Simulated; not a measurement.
The cost of calculations on AlH2F

AlH2F has 4 atoms, and is taken here with a charge of −1 and with spin multiplicity 2. A run at the ωB97M-V/def2-TZVPP level (101 basis functions) took 9.0 s, on 4 threads of an Arm Neoverse V2. Every run below took under ten seconds.

Neighbour distances: Al–F 1.65 Å, Al–H 1.58 Å. Single point, run with an electronic-structure code. Settings: def2-TZVPP (101 functions); unrestricted; no search from other starts. ωB97M-V took 9.0 s on 4 threads of an Arm Neoverse V2. Result: energy −343.51506 hartree.

Another geometry was used too. Neighbour distances: Al–F 1.72 Å, Al–H 1.49 to 1.56 Å. The geometry need not be a minimum. Single point, computed with an electronic-structure code. Settings: ANO-RCC-VTZP (92 functions); unrestricted. r²SCAN0 took 1.9 s on 4 threads of an Arm Neoverse V2. Result: energy −344.01786 hartree.

The ωB97M-V/def2-TZVPP run was launched with:
    dft run in.yaml --threads 4 --pin off --events-out ev --progress --plain --max-ram 10444MiB

Each time is the wall time of a single run on a shared host, where other jobs can slow it. The program was a development build of December 2026, and later builds may differ in speed. Unless noted, its times include a search for a lower state from other starts. The results hold for the settings shown, and need not be converged.
